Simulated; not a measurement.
# Si2H3S at 6 levels of theory: results, times and hardware

Si2H3S has 6 atoms, and is taken here as neutral and with spin multiplicity 2. A run at the CCSD(T)/def2-TZVPP level (168 basis functions) needed 83 s, on 2 threads of an Arm Neoverse V1. Every run below took under five minutes.

Neighbour distances: Si–S 1.96 Å, Si–Si 2.40 Å, Si–H 1.48 to 1.49 Å. Single points, run with an electronic-structure code. Settings: def2-TZVPP (168 functions); unrestricted. Each run used 2 threads of an Arm Neoverse V1.

| Method | Energy (hartree) | Correlation energy (hartree) | Wall time | Notes |
| --- | --- | --- | --- | --- |
| PBE-D4 | −978.52244 | – | 3.6 s |  |
| r²SCAN-D4 | −978.90684 | – | 9.5 s |  |
| B3LYP-D4 | −979.05624 | – | 6.0 s |  |
| PBE0-D4 | −978.60538 | – | 5.5 s |  |
| ωB97M-V | −978.91145 | – | 19 s |  |
| CCSD(T) | −977.61180 | −0.45765 | 83 s | 15 frozen orbitals |

No ratio to PBE-D4 is drawn for the higher levels, because of different settings or searches for a lower state.

The CCSD(T) run was launched with `dft run in.yaml --threads 2 --pin off --events-out ev --progress --plain --max-ram 4352MiB`.

Times are wall-clock times, each measured once on a shared host, where other jobs can slow it. The times of the program are those of a development build of December 2026. Unless noted, its times include a search for a lower state from other starts. The results hold for the settings shown, and need not be converged.
